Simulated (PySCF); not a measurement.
# How long does M06-L take for LaH4O2?

LaH4O2 has 7 atoms, and is taken here with a charge of +2 and with spin multiplicity 1. A run at the M06-L level (79 basis functions) took 7.6 s in PySCF, on 2 threads of an Arm Neoverse N1, building on an earlier run. Every run below took under ten seconds.

Neighbour distances: La–O 2.59 Å, O–H 0.97 Å. Single points with forces, computed with PySCF 2.14.0. Settings: La lcecp-0-SVP with ECP47, O def2-SVP, H def2-SVP (79 functions); density fitting; one f electron in the core, outside the multiplicity; started from an earlier run. Hardware for each run: 2 threads of an Arm Neoverse N1.

| Method | Energy (hartree) | HOMO–LUMO gap (eV) | Wall time |
| --- | --- | --- | --- |
| M06-L | −178.32491 | 7.25 | 7.6 s |
| HF | −177.24443 | 15.90 | 2.2 s |

No ratio is drawn from the two times, because of a start from an earlier run.

The M06-L run was launched with `OMP_NUM_THREADS=2 python run.py`.

Times are wall-clock times, each measured once on a shared host, where other jobs can slow it. Results belong to these settings; their convergence is not shown here.
